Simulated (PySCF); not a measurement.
# PbN4H8: results and run times by method

PbN4H8 has 13 atoms, and is taken here as neutral and with spin multiplicity 1. A run at the TPSSh level (122 basis functions) finished in 22 s in PySCF, on 2 threads of an Intel Xeon Platinum 8375C (Ice Lake), building on an earlier run. Every run below took under a minute.

Neighbour distances: Pb–N 2.17 to 2.19 Å, N–H 1.02 to 1.03 Å. Single points with forces, computed with PySCF 2.14.0. Settings: Pb def2-SVP with ECP60, N def2-SVP, H def2-SVP (122 functions); density fitting; started from an earlier run. Each one ran with 2 threads of an Intel Xeon Platinum 8375C (Ice Lake).
- BLYP: 16 s; energy −416.34633 hartree, HOMO–LUMO gap 2.89 eV, dipole 1.91 D
- PBE: 15 s; energy −416.22130 hartree, HOMO–LUMO gap 2.97 eV, dipole 1.95 D
- M06-L: 21 s; energy −416.55604 hartree, HOMO–LUMO gap 3.45 eV, dipole 2.09 D
- TPSSh: 22 s; energy −416.40330 hartree, HOMO–LUMO gap 4.04 eV, dipole 2.03 D

No ratio to PBE is drawn for M06-L or TPSSh, because of a start from an earlier run.

The TPSSh run was launched with `OMP_NUM_THREADS=2 python run.py`.

Times are wall-clock times, each measured once on a shared host, where other jobs can slow it. Results belong to these settings; their convergence is not shown here.
